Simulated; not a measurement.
# LiZnF3: results and run times by method

The system is a crystal of composition LiZnF3. A run at the r²SCAN level (10 atoms, 6×6×6 k mesh) finished in 28 s, on 1 thread of an Arm Neoverse V2. Every run below took under a minute.

Cell: 10 atoms, space group P6_322, edges of 5.099, 5.099 and 5.192 Å, angles of 90°, 90° and 120°, 11.69 Å³ per atom. Single points with forces and stress, computed with an electronic-structure code. Settings: no spin polarisation. Each run used 1 thread of an Arm Neoverse V2.

| Method | Basis | k mesh | Gap (eV) | Pressure (GPa) | Largest force (eV/Å) | Wall time |
| --- | --- | --- | --- | --- | --- | --- |
| PBE | PAW, 420 eV | 3×3×4 | 4.76 | 0.0 | 0.000 | 3.8 s |
| r²SCAN | PAW, 500 eV | 6×6×6 | 5.48 | −4.6 | 0.341 | 28 s |

No cost ratio is given, since the runs differ in settings.

The r²SCAN run was launched with `dft run input.yaml --threads 1 --pin off --max-ram 2560MiB --backend cpu --events-out ev --progress --plain --runs-dir out`.

Each time is the wall time of a single run on a shared host, where other jobs can slow it. The times of the program are those of a development build of December 2026. Gaps are read on the k mesh, which can miss the band edges. Results belong to these settings; their convergence is not shown here.
